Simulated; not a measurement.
# C24H20S2: results and run times by method

C24H20S2 has 46 atoms, and is taken here with a charge of +1 and with spin multiplicity 2. A run at the PBE-QIDH/def2-TZVP level (938 basis functions) finished in 20 s, on one NVIDIA H100 GPU and 2 threads of an AMD EPYC 7R13 (Zen 3), building on an earlier run. Every run below took under a minute.

Neighbour distances: C–S 1.76 to 1.77 Å, C–C 1.36 to 1.46 Å, S–H 1.36 Å, C–H 1.10 Å. Single points, run with an electronic-structure code. Settings: def2-TZVP (938 functions); unrestricted; no search from other starts; density fitting. Hardware for each run: one NVIDIA H100 GPU and 2 threads of an AMD EPYC 7R13 (Zen 3).
- PBE-D4 (started from an earlier run): 8.6 s; energy −1721.59882 hartree
- PBE0-D4: 12 s; energy −1721.71860 hartree
- PBE-QIDH (34 frozen orbitals; started from an earlier run): 20 s; energy −1721.28502 hartree

No ratio to PBE-D4 is drawn for PBE0-D4 or PBE-QIDH, because of different settings or a start from an earlier run. ⟨S²⟩ of the unrestricted determinant reaches 1.22, against 0.75 for a pure spin state.

The PBE-QIDH run was launched with `dft run in.yaml --threads 2 --pin off --events-out ev --progress --plain --max-ram 22528MiB --backend cuda --devices 0, --max-vram 18GiB`.

Each time is the wall time of a single run on a host shared with other jobs, which makes it rough. Other jobs may have used the GPU too. The program was a development build of December 2026, and later builds may differ in speed. The results hold for the settings shown, and need not be converged.
